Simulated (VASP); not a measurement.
The cost of calculations on LuRh3C

The system is a crystal of composition LuRh3C. A run at the r²SCAN level (5 atoms, 6×6×6 k mesh) finished in 3.5 min in VASP, with 1 MPI rank on an Intel Xeon. Every run below took under five minutes.

Cell: 5 atoms, space group Pm-3m, edges of 4.116 Å, angles of 90°, 13.94 Å³ per atom. Single points, computed with VASP 6.6.1. Settings: a 6×6×6 k mesh; no spin polarisation. Each run used 1 MPI rank on an Intel Xeon.

Method  Basis                       Gap (eV)  Pressure (GPa)  Wall time
PBEsol  PAW (C, Lu, Rh_pv), 600 eV  none      −3.3            72 s
r²SCAN  PAW (C, Lu, Rh_pv), 660 eV  none      1.6             3.5 min

No cost ratio is given, since the runs differ in settings. The time of r²SCAN includes a first step with PBE, which took 57 s.

Each step of the r²SCAN run was launched with:
    mpirun -np 1 vasp_std > vasp.out

Times are wall-clock times, each measured once on a shared host, where other jobs can slow it. Results belong to these settings; their convergence is not shown here.
